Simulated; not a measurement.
# Mg3AsN at 2 levels of theory: results, times and hardware

The system is a crystal of composition Mg3AsN. A relaxation of cell and atoms at the r²SCAN level (5 atoms, 6×6×6 k mesh) finished in 18 s, on 1 thread of an Arm Neoverse V1. Every run below took under a minute.

Starting cell: 5 atoms, space group Pm-3m, edges of 4.206 Å, angles of 90°, 14.88 Å³ per atom. Relaxations of cell and atoms, run with an electronic-structure code. Settings: a 6×6×6 k mesh; no spin polarisation.

| Method | Basis | Relaxed volume (Å³/atom) | Gap (eV) | Wall time | Hardware |
| --- | --- | --- | --- | --- | --- |
| PBE | PAW, 420 eV | 15.25 | 1.33 | 7.0 s | 1 thread, Intel Xeon Platinum 8488C (Sapphire Rapids) |
| r²SCAN | PAW, 500 eV | 14.86 | 2.08 | 18 s | 1 thread, Arm Neoverse V1 |

No cost ratio is given, since the runs differ in hardware and settings.

The r²SCAN run was launched with `dft run input.yaml --threads 1 --pin off --max-ram 2560MiB --backend cpu --events-out ev --progress --plain --runs-dir out`.

Times are wall-clock times, each measured once on a shared host, where other jobs can slow it. The program was a development build of December 2026, and later builds may differ in speed. Gaps are read on the k mesh, which can miss the band edges. Results belong to these settings; their convergence is not shown here.
